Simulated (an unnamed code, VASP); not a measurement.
# Timings for W: r²SCAN

The system is a slab of composition W. A run at the r²SCAN level (1 atom, 9×9×1 k mesh) needed 79 s in the unnamed code, on 1 thread of an Intel Xeon Platinum 8488C (Sapphire Rapids).

Cell: 1 atom, edges of 2.631, 2.631 and 16.000 Å, angles of 90°, 90° and 120°. Single point with fields on a grid, computed with VASP 6.6.1. Settings: plane waves to 400 eV with PAW (W_sv); an 18×18×1 k mesh; no spin polarisation; PBE. Result: no gap.

Another structure of this composition: 1 atom, edges of 4.481, 4.481 and 16.000 Å, angles of 90°, 90° and 120°. Single point with forces, stress and fields on a grid, run with the unnamed code. Settings: plane waves to 500 eV with PAW; a 9×9×1 k mesh; no spin polarisation. r²SCAN took 79 s on 1 thread of an Intel Xeon Platinum 8488C (Sapphire Rapids). Result: no gap.

The r²SCAN run was launched with `dft run input.yaml --threads 1 --pin off --max-ram 3584MiB --backend cpu --events-out ev --progress --plain --runs-dir out`.

Each time is the wall time of a single run on a shared host, where other jobs can slow it. The unnamed code was a development build of December 2026, and later builds may differ in speed. Results belong to these settings; their convergence is not shown here.
